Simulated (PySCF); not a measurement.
# Timings for C5H11AlFN: KT3 and PBE0

C5H11AlFN has 19 atoms, and is taken here as neutral and with spin multiplicity 1. An NMR calculation at the PBE0/pcSseg-1 level (198 basis functions) finished in 34 s in PySCF, on 1 thread of an Arm Neoverse V1. Every run below took under five minutes.

Neighbour distances include: Al–F 1.98 Å, Al–N 1.80 Å, Al–C 2.06 to 2.42 Å, C–F 1.44 Å. NMR calculations with field gradients, computed with PySCF 2.14.0 (with in-house routines). Settings: density fitting. Hardware for each run: 1 thread of an Arm Neoverse V1.
- KT3 (6-31++G**, 214 functions; also a triplet excitation): 66 s; mean C shielding 126.3 ppm, mean H shielding 28.75 ppm, HOMO–LUMO gap 3.57 eV
- PBE0 (pcSseg-1, 198 functions): 34 s; mean C shielding 109.3 ppm, mean H shielding 28.60 ppm, HOMO–LUMO gap 5.72 eV

No ratio is drawn from the two times, since the runs differ in settings.

Each time is the wall time of a single run on a host shared with other jobs, which makes it rough. The results hold for the settings shown, and need not be converged.
